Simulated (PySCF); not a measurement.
# What revPBE and PBE0 cost for B2H5Cl

B2H5Cl has 8 atoms, and is taken here as neutral and with spin multiplicity 1. An NMR calculation at the PBE0/IGLO-III level (164 basis functions) needed 4.8 s in PySCF, on 1 thread of an Arm Neoverse V2. Every run below took under ten seconds.

Neighbour distances: B–Cl 1.67 Å, B–H 1.17 to 1.18 Å. No bond of normal length joins BH2Cl and BH3, which come within 2.00 Å. NMR calculations, computed with PySCF 2.14.0 (with in-house routines). Settings: density fitting. Each run used 1 thread of an Arm Neoverse V2.
- revPBE (pcSseg-1, 83 functions): 3.0 s; mean H shielding 25.28 ppm, HOMO–LUMO gap 4.70 eV
- PBE0 (IGLO-III, 164 functions): 4.8 s; mean H shielding 25.35 ppm, HOMO–LUMO gap 6.97 eV

No cost ratio is given, since the runs differ in settings.

Each time is the wall time of a single run on a host shared with other jobs, which makes it rough. Results belong to these settings; their convergence is not shown here.
